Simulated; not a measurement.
# CuCd31S32: results and run times by method

The system is a supercell of composition CuCd31S32 with a charge of −1 per cell. A run at the HSE06 level (64 atoms, 1×1×1 shifted k mesh) finished in 35 s, on one NVIDIA GB200 GPU and 8 threads of an Arm Neoverse V2. Every run below took under a minute.

Cell: 64 atoms, edges of 11.649 Å, angles of 90°, 24.70 Å³ per atom. Single point with forces, populations and analysis of states, run with an electronic-structure code. Settings: plane waves to 420 eV with PAW; a 1×1×1 shifted k mesh; no spin polarisation; symmetry off. HSE06 took 35 s on one NVIDIA GB200 GPU and 8 threads of an Arm Neoverse V2. Result: gap 2.46 eV, largest force 0.378 eV/Å.

Starting cell: 64 atoms, edges of 11.649 Å, angles of 90°, 24.70 Å³ per atom. Its atoms' positions may differ from those above. Relaxation of the atoms, computed with an electronic-structure code. Further output: populations. Settings: plane waves to 420 eV with PAW; a 1×1×1 shifted k mesh; no spin polarisation; symmetry off. PBEsol took 5.9 s on one NVIDIA GB200 GPU and 8 threads of an Arm Neoverse V2. Result: gap 1.28 eV.

The HSE06 run was launched with `dft run in.yaml --threads 8 --pin off --max-ram 118750MiB --runs-dir r --events-out ev --progress --plain --backend cuda --devices 0, --max-vram 170GiB`.

Each time is the wall time of a single run on a shared host, where other jobs can slow it. Other jobs may have used the GPU too. The times of the program are those of a development build of December 2026. Gaps lie between the cell's highest filled and lowest empty level on the k mesh. The results hold for the settings shown, and need not be converged.
